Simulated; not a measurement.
# Timings for CH6B2O: LDA, CCSD(T) and more

CH6B2O (SMILES CBBO) has 10 atoms, and is taken here as neutral and with spin multiplicity 1. A run at the CCSD(T)/def2-TZVPP level (208 basis functions) needed 70 s, on 2 threads of an Arm Neoverse V2.

Neighbour distances include: B–O 1.36 Å, B–C 1.56 Å, B–B 1.68 Å, O–H 0.96 Å. Single points, computed with an electronic-structure code. Hardware for each run: 2 threads of an Arm Neoverse V2.

| Method | Basis | Energy (hartree) | Correlation energy (hartree) | HOMO–LUMO gap (eV) | Dipole (D) | Wall time | Notes |
| --- | --- | --- | --- | --- | --- | --- | --- |
| LDA | def2-TZVPP (208 functions) | −165.19725 | – | 3.50 | – | 1.1 s |  |
| BLYP-D4 | def2-TZVPP (208 functions) | −166.66269 | – | 3.81 | – | 2.0 s |  |
| B97M-V | def2-TZVPP (208 functions) | −166.71933 | – | 4.35 | – | 8.0 s |  |
| r²SCAN-D4 | def2-TZVPP (208 functions) | −166.61742 | – | – | 2.00 | 3.8 s | also forces |
| HSE06-D4 | def2-TZVPP (208 functions) | −166.50462 | – | 5.26 | – | 2.5 s |  |
| PBE0-D4 | def2-TZVPP (208 functions) | −166.51498 | – | 6.05 | – | 2.2 s |  |
| r²SCANh-D4 | def2-TZVPP (208 functions) | −166.61115 | – | 5.19 | – | 4.0 s |  |
| PBE-QIDH | def2-TZVPP (208 functions) | −166.48622 | – | – | – | 4.4 s | 4 frozen orbitals |
| MP2 | def2-QZVPP (408 functions) | −166.34613 | −0.65864 | – | – | 20 s | 4 frozen orbitals |
| RPA@PBE | def2-TZVPP (208 functions) | −166.68799 | −1.04827 | – | – | 4.0 s | 4 frozen orbitals |
| CCSD(T) | def2-TZVPP (208 functions) | −166.35839 | −0.67899 | – | – | 70 s | 4 frozen orbitals |

On like hardware and at like settings, PBE-QIDH/def2-TZVPP took about 4.0 times as long as LDA/def2-TZVPP, RPA@PBE/def2-TZVPP about 3.6 times and CCSD(T)/def2-TZVPP about 64 times. No ratio to LDA/def2-TZVPP is drawn for r²SCAN-D4/def2-TZVPP or MP2/def2-QZVPP, since the runs differ in settings.

The CCSD(T)/def2-TZVPP run was launched with `dft run in.yaml --threads 2 --pin off --events-out ev --progress --plain --max-ram 4352MiB`.

Times are wall-clock times, each measured once on a shared host, where other jobs can slow it. The times of the program are those of a development build of December 2026. Unless noted, its times include a search for a lower state from other starts. Results belong to these settings; their convergence is not shown here.
